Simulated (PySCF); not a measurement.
# C7H15AsO: results and run times by method

C7H15AsO (SMILES CC(C)OC1CC[AsH]C1) has 24 atoms, and is taken here as neutral and with spin multiplicity 1. An NMR calculation at the PBE0/pcSseg-1 level (252 basis functions) needed 1.9 min in PySCF, on 1 thread of an Arm Neoverse N1. Every run below took under five minutes.

Neighbour distances include: C–As 1.98 to 2.01 Å, C–O 1.40 to 1.41 Å, C–C 1.52 to 1.53 Å, As–H 1.53 Å. NMR calculations, run with PySCF 2.14.0 (with in-house routines). Settings: pcSseg-1 (252 functions); density fitting. Hardware for each run: 1 thread of an Arm Neoverse N1.

| Method | Mean C shielding (ppm) | Mean H shielding (ppm) | HOMO–LUMO gap (eV) | Wall time | Notes |
| --- | --- | --- | --- | --- | --- |
| PBE0 | 145.3 | 29.52 | 7.31 | 1.9 min | also field gradients |
| mPW1PW91 | 144.4 | 29.58 | 7.36 | 1.9 min |  |

No cost ratio is given, since the runs differ in settings.

Times are wall-clock times, each measured once on a shared host, where other jobs can slow it. Results belong to these settings; their convergence is not shown here.
